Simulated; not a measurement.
# The cost of calculations on C6H6BrP

C6H6BrP (SMILES Cc1ccc(Br)pc1) has 14 atoms, and is taken here as neutral and with spin multiplicity 1. A run at the CCSD(T)/def2-SVP level (164 basis functions) finished in 18 s, on 4 threads of an Intel Xeon 6975P-C (Granite Rapids). Every run below took under a minute.

Neighbour distances: C–Br 1.91 Å, C–P 1.75 to 1.76 Å, C–C 1.40 to 1.51 Å, C–H 1.10 to 1.11 Å. Single points, computed with an electronic-structure code. Each one ran with 4 threads of an Intel Xeon 6975P-C (Granite Rapids).
- PBE0 (def2-SVPD, 233 functions; also forces): 5.1 s; energy −3146.47403 hartree, HOMO–LUMO gap 5.09 eV, dipole 3.23 D
- MP2 (def2-TZVPP, 360 functions; 20 frozen orbitals): 10 s; energy −3145.31442 hartree, correlation energy −1.38971 hartree
- CCSD(T) (def2-SVP, 164 functions; 20 frozen orbitals): 18 s; energy −3144.48038 hartree, correlation energy −1.23963 hartree

No ratio to PBE0/def2-SVPD is drawn for MP2/def2-TZVPP or CCSD(T)/def2-SVP, since the runs differ in settings.

Another geometry was used too. Neighbour distances: C–Br 1.92 Å, C–P 1.73 to 1.74 Å, C–C 1.38 to 1.50 Å, C–H 1.08 to 1.09 Å. Single point, computed with an electronic-structure code. Settings: def2-SVP (164 functions); no search from other starts. r²SCAN-D4 took 1.3 s on 4 threads of an Intel Xeon 6975P-C (Granite Rapids). Result: energy −3146.99520 hartree.

The CCSD(T)/def2-SVP run was launched with `dft run input.yaml --threads 4 --pin off --max-ram 7830MiB --events-out events.jsonl --progress --plain --runs-dir runs`.

Each time is the wall time of a single run on a shared host, where other jobs can slow it. The times of the program are those of a development build of December 2026. Unless noted, its times include a search for a lower state from other starts. Results belong to these settings; their convergence is not shown here.
